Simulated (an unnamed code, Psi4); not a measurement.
# CHFNSi: results and run times by method

CHFNSi has 5 atoms, and is taken here with a charge of −1 and with spin multiplicity 1. A run at the CCSD(T)/aug-cc-pVDZ level (105 basis functions) took 44 s in the unnamed code, on 1 thread of an Arm Neoverse V1.

Neighbour distances: Si–F 1.59 Å, Si–C 1.84 Å, C–N 1.15 Å, Si–H 1.48 Å. Single points, run with the unnamed code. Settings: aug-cc-pVDZ (105 functions). Each run used 1 thread of an Arm Neoverse V1.

| Method | Energy (hartree) | Correlation energy (hartree) | HOMO–LUMO gap (eV) | Wall time | Notes |
| --- | --- | --- | --- | --- | --- |
| BLYP | −482.83957 | – | 1.89 | 9.6 s |  |
| PBE | −482.51566 | – | 1.93 | 8.4 s |  |
| r²SCAN | −482.74809 | – | 2.41 | 17 s |  |
| HF | −481.33678 | – | 6.27 | 4.5 s |  |
| B3LYP | −482.89192 | – | 3.01 | 9.9 s |  |
| PBE0 | −482.54095 | – | 3.32 | 11 s |  |
| MP2 | −481.93320 | −0.59642 | – | 5.4 s | 8 frozen orbitals |
| CCSD(T) | −481.97626 | −0.63948 | – | 44 s | 8 frozen orbitals |

With matching settings and hardware, r²SCAN took about 2.0 times as long as PBE, PBE0 about 1.2 times and MP2 about 0.64 times. A ratio under one can come from fewer iterations or a quieter host. No ratio to PBE is drawn for CCSD(T), since the runs differ in settings. The highest filled level lies above zero in at least one run, where the extra charge is then held only by the finite basis. MP2 gives 93 % of the correlation energy of CCSD(T).

The geometry is the same as above. Single points, computed with Psi4 1.11. Settings: aug-cc-pVDZ (105 functions).

| Method | Energy (hartree) | Correlation energy (hartree) | HOMO–LUMO gap (eV) | Notes |
| --- | --- | --- | --- | --- |
| ωB97X-V | −482.75755 | – | 6.33 |  |
| DSD-PBEP86 | −482.25218 | – | – | 8 frozen orbitals |
| MP3 | −481.94257 | −0.60580 | – | 8 frozen orbitals |
| CCSD | −481.95256 | −0.61579 | – | 8 frozen orbitals |

The CCSD(T) run was launched with `dft run molecule.yaml --threads 1 --pin off --max-ram 2610MiB --events-out events.jsonl --progress --plain --runs-dir runs`.

Each time is the wall time of a single run on a host shared with other jobs, which makes it rough. The times of the unnamed code are those of a development build of December 2026. Unless noted, its times include a search for a lower state from other starts. Results belong to these settings; their convergence is not shown here.
